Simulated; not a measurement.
# Timings for CH4BClSi: PBE, B3LYP and more

CH4BClSi has 8 atoms, and is taken here as neutral and with spin multiplicity 1. A run at the B3LYP-D4/def2-TZVPP level (202 basis functions) took 6.5 s, on 2 threads of an Arm Neoverse V1.

Neighbour distances include: Si–Cl 1.98 Å, B–C 1.34 Å, C–H 1.07 Å, B–H 1.18 Å. No bond of normal length joins CH2B, SiCl and H2, which come within 2.50 Å. Single points, run with an electronic-structure code. Settings: def2-TZVPP (202 functions). Each run used 2 threads of an Arm Neoverse V1.

| Method | Energy (hartree) | HOMO–LUMO gap (eV) | Wall time |
| --- | --- | --- | --- |
| PBE-D4 | −814.46827 | – | 6.0 s |
| r²SCAN-D4 | −814.78669 | – | 12 s |
| B3LYP-D4 | −814.94746 | – | 6.5 s |
| PBE0-D4 | −814.52013 | 1.80 | 6.5 s |
| ωB97M-V | −814.79017 | – | 17 s |

At the same numerical settings on the same kind of machine, r²SCAN-D4 took about 2.0 times as long as PBE-D4, and ωB97M-V about 2.8 times.

The B3LYP-D4 run was launched with `dft run in.yaml --threads 2 --pin off --events-out ev --progress --plain --max-ram 4352MiB`.

Times are wall-clock times, each measured once on a host shared with other jobs, which makes it rough. The times of the program are those of a development build of December 2026. Unless noted, its times include a search for a lower state from other starts. Results belong to these settings; their convergence is not shown here.
